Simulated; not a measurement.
Timings for B3P3: PBE, CCSD(T) and more

B3P3 has 6 atoms, and is taken here with a charge of +1 and with spin multiplicity 2. A run at the CCSD(T)/def2-TZVPP level (219 basis functions) needed 11 min, on 4 threads of an Arm Neoverse V2, building on an earlier run.

Neighbour distances: P–P 2.35 Å, B–P 1.81 to 2.18 Å, B–B 1.59 to 1.77 Å. Single points, run with an electronic-structure code. Settings: unrestricted; no search from other starts. Each one ran with 4 threads of an Arm Neoverse V2.

Method     Basis                       Energy (hartree)  Correlation energy (hartree)  Wall time  Notes
PBE-D4     def2-TZVP (204 functions)   −1097.72763       –                             3.7 s      started from an earlier run; also forces
r²SCAN-D4  def2-TZVP (204 functions)   −1098.17373       –                             9.0 s      started from an earlier run
HF         STO-3G (42 functions)       −1083.55641       –                             0.20 s
B3LYP-D4   def2-TZVP (204 functions)   −1098.34263       –                             5.0 s      started from an earlier run
PBE0-D4    def2-TZVP (204 functions)   −1097.81369       –                             5.5 s      started from an earlier run
ωB97X-V    def2-TZVP (204 functions)   −1098.09092       –                             12 s       started from an earlier run
MP2        def2-TZVP (204 functions)   −1096.62401       −0.68324                      3.7 s      18 frozen orbitals; started from an earlier run
CCSD(T)    def2-TZVPP (219 functions)  −1096.70047       −0.75955                      11 min     18 frozen orbitals; started from an earlier run

No ratio to PBE-D4/def2-TZVP is drawn for the higher levels, since the runs differ in settings.

The CCSD(T)/def2-TZVPP run was launched with:
    dft run in.yaml --threads 4 --pin off --events-out ev --progress --plain --max-ram 4787MiB

Each time is the wall time of a single run on a shared host, where other jobs can slow it. The times of the program are those of a development build of December 2026. The results hold for the settings shown, and need not be converged.
